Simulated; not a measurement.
Timings for GaBiO2: PBE and r²SCAN

The system is a crystal of composition GaBiO2. A run at the r²SCAN level (4 atoms, 14×14×6 k mesh) took 1.7 min, on 1 thread of an Intel Xeon at 2.5 GHz (Skylake/Cascade Lake). Every run below took under five minutes.

Cell: 4 atoms, space group R-3m, edges of 3.188, 3.188 and 7.056 Å, angles of 103°, 103° and 60°, 14.99 Å³ per atom. Single points with forces and stress, computed with an electronic-structure code. Settings: a 14×14×6 k mesh; no spin polarisation. Each run used 1 thread of an Intel Xeon at 2.5 GHz (Skylake/Cascade Lake).

Method  Basis        Gap (eV)  Pressure (GPa)  Largest force (eV/Å)  Wall time  Notes
PBE     PAW, 420 eV  none      0.0             0.000                 3.2 min    also bands on a path, DOS, Bader charges, populations and fields on a grid
r²SCAN  PAW, 500 eV  none      −4.9            0.227                 1.7 min

No ratio is drawn from the two times, since the runs differ in settings.

The r²SCAN run was launched with:
    dft run input.yaml --threads 1 --pin off --max-ram 2560MiB --backend cpu --events-out ev --progress --plain --runs-dir out

Times are wall-clock times, each measured once on a host shared with other jobs, which makes it rough. The program was a development build of December 2026, and later builds may differ in speed. Results belong to these settings; their convergence is not shown here.
